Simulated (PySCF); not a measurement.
# C8H20Si3 at 2 levels of theory: results, times and hardware

C8H20Si3 (SMILES CCC1(C2CC2)[SiH2]C[SiH2]C[SiH2]1) has 31 atoms, and is taken here as neutral and with spin multiplicity 1. An NMR calculation at the PBE0/pcSseg-1 level (308 basis functions) needed 60 s in PySCF, on 2 threads of an Intel Xeon 6975P-C (Granite Rapids). Every run below took under five minutes.

Neighbour distances: Si–C 1.88 to 1.91 Å, C–C 1.50 to 1.55 Å, Si–H 1.50 Å, C–H 1.09 to 1.11 Å. NMR calculations, computed with PySCF 2.14.0 (with in-house routines). Settings: pcSseg-1 (308 functions); density fitting. Hardware for each run: 2 threads of an Intel Xeon 6975P-C (Granite Rapids).

| Method | Mean C shielding (ppm) | Mean H shielding (ppm) | HOMO–LUMO gap (eV) | Wall time | Notes |
| --- | --- | --- | --- | --- | --- |
| PBE0 | 176.8 | 29.60 | 7.69 | 60 s | also field gradients and fields on a grid |
| WP04 | 162.8 | 30.12 | 7.32 | 48 s |  |

No ratio is drawn from the two times, since the runs differ in settings.

Times are wall-clock times, each measured once on a shared host, where other jobs can slow it. The results hold for the settings shown, and need not be converged.
